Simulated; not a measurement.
What PBE0 and CCSD cost for C2H6Ge

C2H6Ge has 9 atoms, and is taken here with a charge of −1 and with spin multiplicity 2. A run at the CCSD/def2-mTZVP level (92 basis functions) took 3.4 s, on 4 threads of an AMD EPYC 9R45 (Zen 5).

Neighbour distances: Ge–C 1.99 Å, C–C 1.52 Å, Ge–H 1.60 Å, C–H 1.09 to 1.10 Å. Single point, computed with an electronic-structure code. Settings: def2-mTZVP (92 functions); unrestricted. CCSD (16 frozen orbitals) took 3.4 s on 4 threads of an AMD EPYC 9R45 (Zen 5). Result: energy −2154.96090 hartree, correlation energy −0.39907 hartree.

Another geometry was used too. Neighbour distances: Ge–C 2.00 Å, C–C 1.52 Å, Ge–H 1.60 Å, C–H 1.10 to 1.11 Å. Single point, computed with an electronic-structure code. Settings: def2-TZVPD (182 functions); unrestricted; no search from other starts. PBE0 took 4.5 s on 2 threads of an Arm Neoverse V2. Result: energy −2156.46895 hartree.

The CCSD/def2-mTZVP run was launched with:
    dft run in.yaml --threads 4 --pin off --events-out ev --progress --plain --max-ram 10444MiB

Times are wall-clock times, each measured once on a shared host, where other jobs can slow it. The times of the program are those of a development build of December 2026. Unless noted, its times include a search for a lower state from other starts. Results belong to these settings; their convergence is not shown here.
